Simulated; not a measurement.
# Ga47O72 at 2 levels of theory: results, times and hardware

The system is a supercell of composition Ga47O72 with a charge of +1 per cell. A run at the HSE06 level (119 atoms, 1×1×1 shifted k mesh) took 2.2 min, on one NVIDIA H100 GPU and 11 threads of an AMD EPYC 7R13 (Zen 3). Every run below took under five minutes.

Cell: 119 atoms, edges of 12.277, 9.142 and 11.621 Å, angles of 90°, 103.7° and 90°, 10.65 Å³ per atom. Single point with forces, populations, fields on a grid and analysis of states, run with an electronic-structure code. Settings: plane waves to 420 eV with PAW; a 1×1×1 shifted k mesh; spin-polarised; symmetry off; total moment held. HSE06 took 2.2 min on one NVIDIA H100 GPU and 11 threads of an AMD EPYC 7R13 (Zen 3). Result: gap 1.48 eV, largest force 1.406 eV/Å, net moment 2.00 μB.

The forces show that the atoms are well away from equilibrium.

Starting cell: 119 atoms, edges of 12.277, 9.142 and 11.621 Å, angles of 90°, 103.7° and 90°, 10.65 Å³ per atom. Its atoms' positions may differ from those above. Relaxation of the atoms, computed with an electronic-structure code. Further output: populations. Settings: plane waves to 420 eV with PAW; a 1×1×1 shifted k mesh; no spin polarisation; symmetry off. PBEsol took 30 s on one NVIDIA H100 GPU and 4 threads of an AMD EPYC 7R13 (Zen 3). Result: gap 0.03 eV.

The HSE06 run was launched with `dft run in.yaml --threads 11 --pin off --max-ram 102600MiB --runs-dir r --events-out ev --progress --plain --backend cuda --devices 0, --max-vram 75GiB`.

Times are wall-clock times, each measured once on a host shared with other jobs, which makes it rough. Other jobs may have used the GPU too. The program was a development build of December 2026, and later builds may differ in speed. With spin, its times can include a search for a lower state. Gaps lie between the cell's highest filled and lowest empty level on the k mesh. Some runs may not have reached the lowest state. The results hold for the settings shown, and need not be converged.
